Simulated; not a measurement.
# LiMgBH2O: results and run times by method

LiMgBH2O has 6 atoms, and is taken here as neutral and with spin multiplicity 1. A run at the CCSD(T)/def2-TZVPP level (141 basis functions) finished in 25 s, on 2 threads of an Arm Neoverse V2. Every run below took under a minute.

Neighbour distances include: Mg–B 2.40 Å, Li–Mg 2.72 Å, B–O 1.33 Å, Li–B 2.28 Å. Single points, run with an electronic-structure code. Settings: def2-TZVPP (141 functions). Hardware for each run: 2 threads of an Arm Neoverse V2.

| Method | Energy (hartree) | Correlation energy (hartree) | HOMO–LUMO gap (eV) | Wall time | Notes |
| --- | --- | --- | --- | --- | --- |
| PBE-D4 | −308.62079 | – | – | 1.7 s |  |
| r²SCAN-D4 | −308.79496 | – | – | 3.6 s |  |
| B3LYP-D4 | −308.92785 | – | – | 1.9 s |  |
| PBE0-D4 | −308.64184 | – | 2.47 | 1.6 s |  |
| ωB97M-V | −308.82225 | – | – | 6.5 s |  |
| CCSD(T) | −308.41154 | −0.64258 | – | 25 s | 3 frozen orbitals |

At the same numerical settings on the same kind of machine, r²SCAN-D4 took about 2.1 times as long as PBE-D4, ωB97M-V about 3.8 times and CCSD(T) about 14 times.

The CCSD(T) run was launched with `dft run in.yaml --threads 2 --pin off --events-out ev --progress --plain --max-ram 4352MiB`.

Each time is the wall time of a single run on a host shared with other jobs, which makes it rough. The program was a development build of December 2026, and later builds may differ in speed. Unless noted, its times include a search for a lower state from other starts. Results belong to these settings; their convergence is not shown here.
